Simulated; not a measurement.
# C3H10GaN: results and run times by method

C3H10GaN (SMILES [CH3][Ga]([CH3])[CH2]N) has 15 atoms, and is taken here as neutral and with spin multiplicity 1. A run at the CCSD(T)/def2-SVP level (138 basis functions) finished in 62 s, on 2 threads of an Intel Xeon at 2.5 GHz (Skylake/Cascade Lake). Every run below took under five minutes.

Neighbour distances: Ga–C 1.99 to 2.02 Å, C–N 1.47 Å, N–H 1.03 Å, C–H 1.11 Å. Single points, run with an electronic-structure code. Each one ran with 2 threads of an Intel Xeon at 2.5 GHz (Skylake/Cascade Lake).

| Method | Basis | Energy (hartree) | Correlation energy (hartree) | Wall time | Notes |
| --- | --- | --- | --- | --- | --- |
| MP2 | def2-TZVPP (312 functions) | −2098.15860 | −0.98908 | 26 s | 13 frozen orbitals |
| CCSD(T) | def2-SVP (138 functions) | −2097.62959 | −0.90465 | 62 s | 13 frozen orbitals |

No cost ratio is given, since the runs differ in settings.

Another geometry was used too. Neighbour distances: Ga–C 2.06 to 2.11 Å, C–N 1.47 Å, N–H 1.02 Å, C–H 1.09 to 1.10 Å. Single point, computed with an electronic-structure code. Settings: def2-SVP (138 functions); no search from other starts. r²SCAN-D4 took 8.2 s on 2 threads of an Intel Xeon at 2.5 GHz (Skylake/Cascade Lake). Result: energy −2099.42792 hartree, HOMO–LUMO gap 3.18 eV.

The CCSD(T)/def2-SVP run was launched with `dft run input.yaml --threads 2 --pin off --max-ram 5220MiB --events-out events.jsonl --progress --plain --runs-dir runs`.

Times are wall-clock times, each measured once on a shared host, where other jobs can slow it. The program was a development build of December 2026, and later builds may differ in speed. Unless noted, its times include a search for a lower state from other starts. Results belong to these settings; their convergence is not shown here.
